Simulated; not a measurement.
# What HF and r²SCAN cost for Si2HOClF

Si2HOClF (SMILES [O][SiH](F)[Si]Cl) has 6 atoms, and is taken here as neutral and with spin multiplicity 2. A run at the r²SCAN-D4/def2-SVP level (87 basis functions) finished in 1.7 s, on 2 threads of an Intel Xeon 6975P-C (Granite Rapids). Every run below took under ten seconds.

Neighbour distances include: Si–Cl 2.01 Å, Si–Si 2.48 Å, Si–F 1.63 Å, Si–O 1.51 Å. Single points, computed with an electronic-structure code. Settings: unrestricted. Each run used 2 threads of an Intel Xeon 6975P-C (Granite Rapids).

| Method | Basis | Energy (hartree) | Wall time | Notes |
| --- | --- | --- | --- | --- |
| r²SCAN-D4 | def2-SVP (87 functions) | −1214.26288 | 1.7 s | no search from other starts |
| HF | STO-3G (38 functions) | −1198.20543 | 0.84 s |  |

No cost ratio is given, since the runs differ in settings. ⟨S²⟩ of the unrestricted determinant reaches 0.96, against 0.75 for a pure spin state.

The r²SCAN-D4/def2-SVP run was launched with `dft run input.yaml --threads 2 --pin off --max-ram 4350MiB --events-out events.jsonl --progress --plain --runs-dir runs`.

Each time is the wall time of a single run on a shared host, where other jobs can slow it. The times of the program are those of a development build of December 2026. Unless noted, its times include a search for a lower state from other starts. The results hold for the settings shown, and need not be converged.
